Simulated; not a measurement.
# C2H6FNSi: results and run times by method

C2H6FNSi (SMILES C=N[SiH](C)F) has 11 atoms, and is taken here as neutral and with spin multiplicity 1. A run at the CCSD(T)/def2-TZVPP level (250 basis functions) finished in 2.2 min, on 4 threads of an Arm Neoverse V2. Every run below took under five minutes.

Neighbour distances include: Si–F 1.61 Å, Si–N 1.72 Å, Si–C 1.85 Å, C–N 1.26 Å. Single points, run with an electronic-structure code. Hardware for each run: 4 threads of an Arm Neoverse V2.

| Method | Basis | Energy (hartree) | Correlation energy (hartree) | HOMO–LUMO gap (eV) | Dipole (D) | Wall time | Notes |
| --- | --- | --- | --- | --- | --- | --- | --- |
| LDA | def2-TZVPP (250 functions) | −521.09598 | – | 3.59 | – | 1.1 s |  |
| BLYP-D4 | def2-TZVPP (250 functions) | −524.04543 | – | 3.78 | – | 1.8 s |  |
| B97M-V | def2-TZVPP (250 functions) | −523.97922 | – | 4.47 | – | 8.0 s |  |
| r²SCAN-D4 | def2-TZVPP (250 functions) | −523.95007 | – | 4.23 | 0.92 | 4.1 s | also forces |
| HSE06-D4 | def2-TZVPP (250 functions) | −523.70050 | – | 5.49 | – | 2.7 s |  |
| PBE0-D4 | def2-TZVPP (250 functions) | −523.71923 | – | 6.28 | – | 2.4 s |  |
| ωB97X-V | def2-TZVPP (250 functions) | −523.97499 | – | 11.08 | – | 6.5 s |  |
| PBE-QIDH | def2-TZVPP (250 functions) | −523.59933 | – | – | – | 4.7 s | 9 frozen orbitals |
| MP2 | def2-QZVPP (478 functions) | −523.23892 | −0.97266 | – | – | 19 s | 9 frozen orbitals |
| RPA@PBE | def2-TZVPP (250 functions) | −523.65289 | −1.46682 | – | – | 5.5 s | 9 frozen orbitals |
| CCSD(T) | def2-TZVPP (250 functions) | −523.22157 | −0.97582 | – | – | 2.2 min | 9 frozen orbitals |

At the same numerical settings on the same kind of machine, PBE-QIDH/def2-TZVPP took about 4.2 times as long as LDA/def2-TZVPP, RPA@PBE/def2-TZVPP about 5.0 times and CCSD(T)/def2-TZVPP about 120 times. No ratio to LDA/def2-TZVPP is drawn for r²SCAN-D4/def2-TZVPP or MP2/def2-QZVPP, since the runs differ in settings.

The CCSD(T)/def2-TZVPP run was launched with `dft run in.yaml --threads 4 --pin off --events-out ev --progress --plain --max-ram 10444MiB`.

Each time is the wall time of a single run on a host shared with other jobs, which makes it rough. The program was a development build of December 2026, and later builds may differ in speed. Unless noted, its times include a search for a lower state from other starts. The results hold for the settings shown, and need not be converged.
